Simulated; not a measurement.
# The cost of calculations on C3H4Ca

C3H4Ca has 8 atoms, and is taken here as neutral and with spin multiplicity 1. A run at the CCSD(T)/def2-TZVP level (153 basis functions) finished in 49 s, on 2 threads of an Intel Xeon at 2.5 GHz (Skylake/Cascade Lake). Every run below took under a minute.

Neighbour distances: Ca–C 2.47 to 2.74 Å, C–C 1.28 to 1.36 Å, Ca–H 2.03 Å, C–H 1.09 to 1.10 Å. Single points, run with an electronic-structure code. Each run used 2 threads of an Intel Xeon at 2.5 GHz (Skylake/Cascade Lake).

| Method | Basis | Energy (hartree) | Correlation energy (hartree) | HOMO–LUMO gap (eV) | Dipole (D) | Wall time | Notes |
| --- | --- | --- | --- | --- | --- | --- | --- |
| PBE0 | def2-TZVPD (183 functions) | −793.94947 | – | 4.51 | 2.12 | 9.6 s | also forces |
| CCSD(T) | def2-TZVP (153 functions) | −793.40474 | −0.75376 | – | – | 49 s | 8 frozen orbitals |

No cost ratio is given, since the runs differ in settings.

The CCSD(T)/def2-TZVP run was launched with `dft run input.yaml --threads 2 --pin off --max-ram 4350MiB --events-out events.jsonl --progress --plain --runs-dir runs`.

Each time is the wall time of a single run on a host shared with other jobs, which makes it rough. The times of the program are those of a development build of December 2026. Unless noted, its times include a search for a lower state from other starts. Results belong to these settings; their convergence is not shown here.
